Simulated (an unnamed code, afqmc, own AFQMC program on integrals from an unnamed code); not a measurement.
The cost of calculations on C4H10Al

C4H10Al has 15 atoms, and is taken here as neutral and with spin multiplicity 2.

Neighbour distances: Al–C 1.99 Å, C–C 1.53 Å, C–H 1.10 to 1.11 Å. Single points, computed with the unnamed code. Settings: unrestricted.

Method     Basis                      Energy (hartree)  Dipole (D)  Wall time  Hardware                                            Notes
LDA        def2-TZVPP                 −398.31618        0.56        1.9 s      1 × NVIDIA H100 + 2 threads, AMD EPYC 7R13 (Zen 3)  also forces
PBE-D4     def2-TZVPP                 −400.53888        0.51        2.1 s      1 × NVIDIA H100 + 2 threads, AMD EPYC 7R13 (Zen 3)  also forces
B97M-V     def2-TZVPP                 −400.83836        0.23        3.0 s      1 × NVIDIA H100 + 2 threads, AMD EPYC 7R13 (Zen 3)  also forces
r²SCAN-D4  def2-TZVPP                 −400.76918        0.42        2.4 s      1 × NVIDIA H100 + 2 threads, AMD EPYC 7R13 (Zen 3)  also forces
B3LYP-D4   def2-TZVPP                 −400.94783        0.31        1.9 s      1 × NVIDIA H100 + 2 threads, AMD EPYC 7R13 (Zen 3)  also forces
PBE0-D4    def2-TZVPP                 −400.59159        0.40        2.0 s      1 × NVIDIA H100 + 2 threads, AMD EPYC 7R13 (Zen 3)  also forces
ωB97M-V    def2-TZVPP                 −400.77328        0.20        3.5 s      1 × NVIDIA H100 + 2 threads, AMD EPYC 7R13 (Zen 3)  also forces
B2PLYP     def2-TZVPP                 −400.61873        –           2.1 s      1 × NVIDIA H100 + 2 threads, AMD EPYC 7R13 (Zen 3)
MP2        def2-TZVPP                 −400.00971        –           1.4 s      1 × NVIDIA H100 + 2 threads, AMD EPYC 7R13 (Zen 3)
CCSD(T)    def2-TZVP (212 functions)  −400.07141        –           2.8 min    8 threads, Arm Neoverse V2
CCSD(T)    def2-TZVPP                 −400.10018        –           9.3 s      1 × NVIDIA H100 + 2 threads, AMD EPYC 7R13 (Zen 3)

No ratio to PBE-D4/def2-TZVPP is drawn for the higher levels, because of different hardware or settings or searches for a lower state.

Neighbour distances: Al–C 1.99 Å, C–C 1.53 Å, C–H 1.10 to 1.11 Å. Single point, computed with afqmc (an in-house AFQMC program). Settings: def2-SVP (124 functions); unrestricted; 29 correlated electrons; integrals made beforehand; AFQMC/CISD (phaseless, with the CISD trial state; statistical error 0.78 millihartree). Result: energy −399.70397 hartree.

The AFQMC/CISD/def2-SVP run was launched with:
    afqmc ham --method phaseless --trial cisd --walkers 600 --populations 10 --least-time 60 --time-step 0.005 --steps-per-block 50 --equilibration-blocks 28 --max-blocks 4000 --target-error 0.00032 --factor-cut 1e-05 --start spin_pure --seed 8399 --release-times 0.21,0.42,0.63,0.9 --release-step 0.03 --release-every 5 --taylor-order 6

Times are wall-clock times, each measured once on a shared host, where other jobs can slow it. Other jobs may have used the GPU too. The unnamed code was a development build of December 2026, and later builds may differ in speed. Unless noted, its times include a search for a lower state from other starts. Results belong to these settings; their convergence is not shown here.
